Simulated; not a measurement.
# Mg2O3: results and run times by method

The system is a crystal of composition Mg2O3. A run at the r²SCAN level (10 atoms, 10×4×4 k mesh) needed 26 s, on 1 thread of an Intel Xeon 6975P-C (Granite Rapids).

Cell: 10 atoms, space group Pc, edges of 2.978, 6.369 and 6.494 Å, angles of 90°, 123.2° and 90°, 10.31 Å³ per atom. Single points with forces and stress, computed with an electronic-structure code. Settings: a 10×4×4 k mesh; no spin polarisation. Hardware for each run: 1 thread of an Intel Xeon 6975P-C (Granite Rapids).

| Method | Basis | Gap (eV) | Pressure (GPa) | Largest force (eV/Å) | Wall time | Notes |
| --- | --- | --- | --- | --- | --- | --- |
| PBE | PAW, 420 eV | 2.88 | 0.0 | 0.002 | 2.3 min | also bands on a path, DOS, Bader charges, populations and fields on a grid |
| r²SCAN | PAW, 500 eV | 3.50 | −4.8 | 0.232 | 26 s |  |

No cost ratio is given, since the runs differ in settings.

The r²SCAN run was launched with `dft run input.yaml --threads 1 --pin off --max-ram 2560MiB --backend cpu --events-out ev --progress --plain --runs-dir out`.

Times are wall-clock times, each measured once on a host shared with other jobs, which makes it rough. The program was a development build of December 2026, and later builds may differ in speed. Gaps are read on the k mesh, which can miss the band edges. The results hold for the settings shown, and need not be converged.
